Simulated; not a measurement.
# C4H6ClF: results and run times by method

C4H6ClF (SMILES FC1CC(Cl)C1) has 12 atoms, and is taken here as neutral and with spin multiplicity 1. A run at the CCSD(T)/def2-SVP level (118 basis functions) took 20 s, on 2 threads of an Arm Neoverse V2. Every run below took under a minute.

Neighbour distances: C–Cl 1.80 Å, C–F 1.37 Å, C–C 1.54 Å, C–H 1.10 Å. Single points, computed with an electronic-structure code. Each run used 2 threads of an Arm Neoverse V2.

| Method | Basis | Energy (hartree) | Correlation energy (hartree) | Wall time | Notes |
| --- | --- | --- | --- | --- | --- |
| MP2 | def2-TZVPP (281 functions) | −715.09454 | −1.10706 | 9.6 s | 10 frozen orbitals |
| CCSD(T) | def2-SVP (118 functions) | −714.48106 | −0.94889 | 20 s | 10 frozen orbitals |

No cost ratio is given, since the runs differ in settings.

Another geometry was used too. Neighbour distances: C–Cl 1.78 Å, C–F 1.37 Å, C–C 1.54 Å, C–H 1.09 Å. Single point, computed with an electronic-structure code. Settings: def2-SVP (118 functions); no search from other starts. r²SCAN-D4 took 2.3 s on 2 threads of an Arm Neoverse V2. Result: energy −715.54472 hartree, HOMO–LUMO gap 7.13 eV.

The CCSD(T)/def2-SVP run was launched with `dft run input.yaml --threads 2 --pin off --max-ram 5220MiB --events-out events.jsonl --progress --plain --runs-dir runs`.

Each time is the wall time of a single run on a host shared with other jobs, which makes it rough. The times of the program are those of a development build of December 2026. Unless noted, its times include a search for a lower state from other starts. Results belong to these settings; their convergence is not shown here.
